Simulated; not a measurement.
# How long does r²SCAN take for C2H4InK?

C2H4InK has 8 atoms, and is taken here as neutral and with spin multiplicity 1. A run at the r²SCAN-D4/def2-SVP level (98 basis functions) finished in 3.6 s, on 2 threads of an Intel Xeon at 2.5 GHz (Skylake/Cascade Lake). Every run below took under ten seconds.

Neighbour distances: K–In 3.57 Å, C–C 1.20 Å, K–H 1.87 to 2.91 Å, C–H 1.05 to 1.06 Å. No bond of normal length joins C2H2 and KInH2, which come within 2.26 Å. Single points, computed with an electronic-structure code. Hardware for each run: 2 threads of an Intel Xeon at 2.5 GHz (Skylake/Cascade Lake).
- r²SCAN-D4 (def2-SVP, 98 functions; no search from other starts; core potential): 3.6 s; energy −868.37025 hartree
- HF (STO-3G, 54 functions): 1.3 s; energy −6352.77141 hartree

No cost ratio is given, since the runs differ in settings.

The r²SCAN-D4/def2-SVP run was launched with `dft run input.yaml --threads 2 --pin off --max-ram 4350MiB --events-out events.jsonl --progress --plain --runs-dir runs`.

Times are wall-clock times, each measured once on a shared host, where other jobs can slow it. The times of the program are those of a development build of December 2026. Unless noted, its times include a search for a lower state from other starts. Results belong to these settings; their convergence is not shown here.
